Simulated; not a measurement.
# The cost of calculations on Hg4O5

Hg4O5 has 9 atoms, and is taken here with a charge of +1 and with spin multiplicity 2. A run at the PBE0-D4/def2-TZVP level (327 basis functions) finished in 43 s, on 4 threads of an Arm Neoverse V1. Every run below took under a minute.

Neighbour distances: Hg–Hg 3.00 to 3.15 Å, Hg–O 2.00 to 2.17 Å, O–O 1.27 to 1.31 Å. No bond of normal length joins Hg4O3 and O2, which come within 1.82 Å. Single points, run with an electronic-structure code. Settings: def2-TZVP (327 functions); unrestricted; no search from other starts; core potential. Hardware for each run: 4 threads of an Arm Neoverse V1.

| Method | Energy (hartree) | Wall time | Notes |
| --- | --- | --- | --- |
| PBE-D4 | −989.54753 | 18 s | started from an earlier run |
| PBE0-D4 | −989.29533 | 43 s |  |

No cost ratio is given, since the runs differ in settings. ⟨S²⟩ of the unrestricted determinant reaches 1.15, against 0.75 for a pure spin state.

The PBE0-D4 run was launched with `dft run in.yaml --threads 4 --pin off --events-out ev --progress --plain --max-ram 4787MiB`.

Each time is the wall time of a single run on a shared host, where other jobs can slow it. The program was a development build of December 2026, and later builds may differ in speed. The results hold for the settings shown, and need not be converged.
